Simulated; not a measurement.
# Timings for C22H28: PBE and PBE0

C22H28 has 50 atoms, and is taken here with a charge of −1 and with spin multiplicity 2. A run at the PBE0-D4/def2-TZVP level (850 basis functions) needed 17 s, on one NVIDIA H100 GPU and 2 threads of an AMD EPYC 7R13 (Zen 3).

Neighbour distances: C–C 1.54 to 1.55 Å, C–H 1.11 to 1.12 Å. Single points, computed with an electronic-structure code. Settings: def2-TZVP (850 functions); unrestricted; no search from other starts; density fitting. Each run used one NVIDIA H100 GPU and 2 threads of an AMD EPYC 7R13 (Zen 3).

| Method | Energy (hartree) | Wall time | Notes |
| --- | --- | --- | --- |
| PBE-D4 | −854.45709 | 9.0 s | started from an earlier run |
| PBE0-D4 | −854.58429 | 17 s |  |

No ratio is drawn from the two times, since the runs differ in settings. The highest filled level lies above zero in at least one run, where the extra charge is then held only by the finite basis.

The PBE0-D4 run was launched with `dft run in.yaml --threads 2 --pin off --events-out ev --progress --plain --max-ram 32768MiB --backend cuda --devices 0, --max-vram 18GiB`.

Each time is the wall time of a single run on a shared host, where other jobs can slow it. Other jobs may have used the GPU too. The times of the program are those of a development build of December 2026. The results hold for the settings shown, and need not be converged.
